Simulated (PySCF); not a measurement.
Si2OCl6: results and run times by method

Si2OCl6 has 9 atoms, and is taken here as neutral and with spin multiplicity 1. An NMR calculation at the PBE0/pcSseg-1 level (209 basis functions) finished in 51 s in PySCF, on 1 thread of an Arm Neoverse V1.

Neighbour distances: Si–Cl 2.03 Å, Si–O 1.63 to 1.64 Å. NMR calculations, computed with PySCF 2.14.0 (with in-house routines). Settings: pcSseg-1 (209 functions); density fitting. Hardware for each run: 1 thread of an Arm Neoverse V1.

Method   HOMO–LUMO gap (eV)  Wall time  Notes
PBE0     8.94                51 s       also field gradients and fields on a grid
ωB97X-D  12.59               49 s

No ratio is drawn from the two times, since the runs differ in settings.

Times are wall-clock times, each measured once on a host shared with other jobs, which makes it rough. The results hold for the settings shown, and need not be converged.
